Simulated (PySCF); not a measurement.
# What PBE and PBE0 cost for C7H10NP

C7H10NP (SMILES CP(C)c1ccccn1) has 19 atoms, and is taken here as neutral and with spin multiplicity 1. An NMR calculation at the PBE0/pcSseg-1 level (210 basis functions) took 68 s in PySCF, on 1 thread of an Intel Xeon Platinum 8259CL (Cascade Lake). Every run below took under five minutes.

Neighbour distances: C–P 1.84 to 1.86 Å, C–N 1.33 Å, C–C 1.39 to 1.40 Å, C–H 1.09 to 1.10 Å. NMR calculations, run with PySCF 2.14.0 (with in-house routines). Settings: pcSseg-1 (210 functions); density fitting. Hardware for each run: 1 thread of an Intel Xeon Platinum 8259CL (Cascade Lake).

| Method | Mean C shielding (ppm) | Mean H shielding (ppm) | HOMO–LUMO gap (eV) | Wall time | Notes |
| --- | --- | --- | --- | --- | --- |
| PBE | 72.8 | 27.43 | 3.51 | 1.8 min |  |
| PBE0 | 75.4 | 27.30 | 5.60 | 68 s | continuum solvent, chloroform |

No cost ratio is given, since the runs differ in settings.

Times are wall-clock times, each measured once on a shared host, where other jobs can slow it. Results belong to these settings; their convergence is not shown here.
